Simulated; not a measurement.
# What HF and r²SCAN cost for C3H3LiSi

C3H3LiSi (SMILES [Li][C]#CC=[SiH2]) has 8 atoms, and is taken here as neutral and with spin multiplicity 1. A run at the r²SCAN-D4/def2-SVP level (84 basis functions) took 1.3 s, on 2 threads of an Arm Neoverse V2. Every run below took under ten seconds.

Neighbour distances include: Si–C 1.76 Å, C–C 1.22 to 1.41 Å, Li–C 1.84 Å, Si–H 1.46 Å. Single points, run with an electronic-structure code. Each one ran with 2 threads of an Arm Neoverse V2.

| Method | Basis | Energy (hartree) | Wall time | Notes |
| --- | --- | --- | --- | --- |
| r²SCAN-D4 | def2-SVP (84 functions) | −412.73150 | 1.3 s | no search from other starts |
| HF | STO-3G (32 functions) | −406.71355 | 0.10 s |  |

No cost ratio is given, since the runs differ in settings.

The r²SCAN-D4/def2-SVP run was launched with `dft run input.yaml --threads 2 --pin off --max-ram 4350MiB --events-out events.jsonl --progress --plain --runs-dir runs`.

Each time is the wall time of a single run on a shared host, where other jobs can slow it. The times of the program are those of a development build of December 2026. Unless noted, its times include a search for a lower state from other starts. Results belong to these settings; their convergence is not shown here.
